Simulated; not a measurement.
# The cost of calculations on C2H5F3Si

C2H5F3Si (SMILES CC(F)[SiH](F)F) has 11 atoms, and is taken here as neutral and with spin multiplicity 1. A run at the r²SCAN-D4/def2-SVP level (113 basis functions) took 1.1 s, on 2 threads of an Intel Xeon 6975P-C (Granite Rapids). Every run below took under ten seconds.

Neighbour distances include: Si–F 1.60 Å, Si–C 1.91 Å, C–F 1.40 Å, C–C 1.52 Å. Single points, computed with an electronic-structure code. Hardware for each run: 2 threads of an Intel Xeon 6975P-C (Granite Rapids).
- r²SCAN-D4 (def2-SVP, 113 functions; no search from other starts): 1.1 s; energy −667.77045 hartree, HOMO–LUMO gap 7.46 eV
- HF (STO-3G, 39 functions): 0.14 s; energy −657.48692 hartree

No ratio is drawn from the two times, since the runs differ in settings.

The r²SCAN-D4/def2-SVP run was launched with `dft run input.yaml --threads 2 --pin off --max-ram 4350MiB --events-out events.jsonl --progress --plain --runs-dir runs`.

Times are wall-clock times, each measured once on a shared host, where other jobs can slow it. The times of the program are those of a development build of December 2026. Unless noted, its times include a search for a lower state from other starts. The results hold for the settings shown, and need not be converged.
